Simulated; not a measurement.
# Timings for C2H7NOSn: LDA, CCSD(T) and more

C2H7NOSn (SMILES [CH3][SnH2][C](N)=O) has 12 atoms, and is taken here as neutral and with spin multiplicity 1. A run at the CCSD(T)/def2-TZVPP level (272 basis functions) finished in 7.6 min, on 4 threads of an Arm Neoverse V1.

Neighbour distances include: Sn–C 2.15 to 2.20 Å, C–O 1.21 Å, C–N 1.35 Å, Sn–H 1.71 Å. Single points, computed with an electronic-structure code. Settings: core potential. Each run used 4 threads of an Arm Neoverse V1.

| Method | Basis | Energy (hartree) | Correlation energy (hartree) | HOMO–LUMO gap (eV) | Dipole (D) | Wall time | Notes |
| --- | --- | --- | --- | --- | --- | --- | --- |
| LDA | def2-TZVPP (272 functions) | −422.70732 | – | 4.36 | – | 1.6 s |  |
| revPBE-D4 | def2-TZVPP (272 functions) | −424.79099 | – | 4.44 | – | 2.7 s |  |
| B97M-V | def2-TZVPP (272 functions) | −424.75246 | – | 5.01 | – | 11 s |  |
| r²SCAN-D4 | def2-TZVPP (272 functions) | −424.74815 | – | 4.86 | 4.02 | 6.0 s | also forces |
| HSE06-D4 | def2-TZVPP (272 functions) | −424.53830 | – | 5.99 | – | 4.1 s |  |
| PBE0-D4 | def2-TZVPP (272 functions) | −424.55153 | – | 6.77 | – | 3.8 s |  |
| r²SCAN0-D4 | def2-TZVPP (272 functions) | −424.68927 | – | 7.05 | – | 6.5 s |  |
| B2PLYP | def2-TZVPP (272 functions) | −424.40364 | – | – | – | 8.0 s | 8 frozen orbitals |
| MP2 | def2-QZVPP (520 functions) | −423.94007 | −1.38141 | – | – | 33 s | 8 frozen orbitals |
| RPA@PBE | def2-TZVPP (272 functions) | −424.20820 | −1.73064 | – | – | 11 s | 8 frozen orbitals |
| CCSD(T) | def2-TZVPP (272 functions) | −423.72922 | −1.18205 | – | – | 7.6 min | 8 frozen orbitals |

With matching settings and hardware, B2PLYP/def2-TZVPP took about 5.2 times as long as LDA/def2-TZVPP, RPA@PBE/def2-TZVPP about 6.8 times and CCSD(T)/def2-TZVPP about 290 times. No ratio to LDA/def2-TZVPP is drawn for r²SCAN-D4/def2-TZVPP or MP2/def2-QZVPP, since the runs differ in settings.

The CCSD(T)/def2-TZVPP run was launched with `dft run in.yaml --threads 4 --pin off --events-out ev --progress --plain --max-ram 10444MiB`.

Times are wall-clock times, each measured once on a shared host, where other jobs can slow it. The times of the program are those of a development build of December 2026. Unless noted, its times include a search for a lower state from other starts. The results hold for the settings shown, and need not be converged.
